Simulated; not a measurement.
# ZnBSi2H7: results and run times by method

ZnBSi2H7 (SMILES [BH3-][SiH+][SiH2][ZnH]) has 11 atoms, and is taken here as neutral and with spin multiplicity 1. A run at the r²SCAN-D4/def2-SVP level (116 basis functions) finished in 3.3 s, on 2 threads of an Arm Neoverse V1.

Neighbour distances include: Zn–Si 2.38 Å, Si–Si 2.35 Å, B–Si 1.96 Å, Zn–H 1.56 Å. Single points, run with an electronic-structure code. Each one ran with 2 threads of an Arm Neoverse V1.

| Method | Basis | Energy (hartree) | Wall time | Notes |
| --- | --- | --- | --- | --- |
| r²SCAN-D4 | def2-SVP (116 functions) | −2386.80339 | 3.3 s | no search from other starts |
| HF | STO-3G (48 functions) | −2356.76450 | 2.5 s |  |

No cost ratio is given, since the runs differ in settings.

The r²SCAN-D4/def2-SVP run was launched with `dft run input.yaml --threads 2 --pin off --max-ram 4350MiB --events-out events.jsonl --progress --plain --runs-dir runs`.

Each time is the wall time of a single run on a shared host, where other jobs can slow it. The times of the program are those of a development build of December 2026. Unless noted, its times include a search for a lower state from other starts. The results hold for the settings shown, and need not be converged.
